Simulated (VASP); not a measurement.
Li3Mg9: results and run times by method

The system is a slab of composition Li3Mg9. A run at the r²SCAN level (12 atoms, 4×4×1 k mesh) finished in 25 min in VASP, with 1 MPI rank on an AMD EPYC (Zen 3).

Cell: 12 atoms, edges of 6.238, 4.411 and 23.798 Å, angles of 90°. Single point with forces and stress, computed with VASP 6.6.1. Settings: plane waves to 520 eV with PAW (Li_sv, Mg); a 3×4×1 k mesh; no spin polarisation. LDA took 4.3 min with 1 MPI rank on an Intel Xeon 6975P-C (Granite Rapids). Result: no gap, largest force 0.210 eV/Å.

Another structure of this composition: 12 atoms, edges of 4.927, 4.927 and 25.062 Å, angles of 90°, 90° and 60°. Single point with forces and stress, computed with VASP 6.6.1. Settings: plane waves to 720 eV with PAW (Li_sv, Mg); a 4×4×1 k mesh; no spin polarisation. r²SCAN took 25 min with 1 MPI rank on an AMD EPYC (Zen 3). Result: no gap, largest force 0.342 eV/Å.

The time of r²SCAN includes a first step with PBE, which took 5.2 min.

Each step of the r²SCAN run was launched with:
    mpirun -np 1 vasp_std > vasp.out

Each time is the wall time of a single run on a host shared with other jobs, which makes it rough. The results hold for the settings shown, and need not be converged.
